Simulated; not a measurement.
How long does r²SCAN take for CH5FNSi?

CH5FNSi (SMILES NC[SiH+]F) has 9 atoms, and is taken here with a charge of +1 and with spin multiplicity 1. A run at the r²SCAN-D4/def2-SVP level (85 basis functions) finished in 1.9 s, on 2 threads of an AMD EPYC 7R43 (Zen 3). Every run below took under ten seconds.

Neighbour distances include: Si–F 1.58 Å, Si–C 1.98 Å, C–N 1.41 Å, Si–H 1.45 Å. Single points, run with an electronic-structure code. Hardware for each run: 2 threads of an AMD EPYC 7R43 (Zen 3).

Method     Basis                    Energy (hartree)  HOMO–LUMO gap (eV)  Wall time  Notes
r²SCAN-D4  def2-SVP (85 functions)  −484.55431        1.96                1.9 s      no search from other starts
HF         STO-3G (29 functions)    −477.47330        –                   0.26 s

No cost ratio is given, since the runs differ in settings.

The r²SCAN-D4/def2-SVP run was launched with:
    dft run input.yaml --threads 2 --pin off --max-ram 4350MiB --events-out events.jsonl --progress --plain --runs-dir runs

Each time is the wall time of a single run on a shared host, where other jobs can slow it. The program was a development build of December 2026, and later builds may differ in speed. Unless noted, its times include a search for a lower state from other starts. The results hold for the settings shown, and need not be converged.
